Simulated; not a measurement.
# What PBE and PBE0 cost for Ge21H28

Ge21H28 has 49 atoms, and is taken here as neutral and with spin multiplicity 3, which need not be its ground state. A run at the PBE0-D4/def2-TZVP level (1176 basis functions) needed 65 s, on one NVIDIA H100 GPU and 11 threads of an AMD EPYC 7R13 (Zen 3). Every run below took under five minutes.

Neighbour distances: Ge–Ge 2.43 to 2.45 Å, Ge–H 1.54 to 1.55 Å. Single points, computed with an electronic-structure code. Settings: def2-TZVP (1176 functions); unrestricted; no search from other starts; density fitting. Each one ran with one NVIDIA H100 GPU and 11 threads of an AMD EPYC 7R13 (Zen 3).
- PBE-D4 (started from an earlier run): 20 s; energy −43627.76313 hartree
- PBE0-D4: 65 s; energy −43628.90951 hartree

No ratio is drawn from the two times, since the runs differ in settings.

The PBE0-D4 run was launched with `dft run in.yaml --threads 11 --pin off --events-out ev --progress --plain --max-ram 174080MiB --backend cuda --devices 0, --max-vram 75GiB`.

Each time is the wall time of a single run on a shared host, where other jobs can slow it. The times of the program are those of a development build of December 2026. Results belong to these settings; their convergence is not shown here.
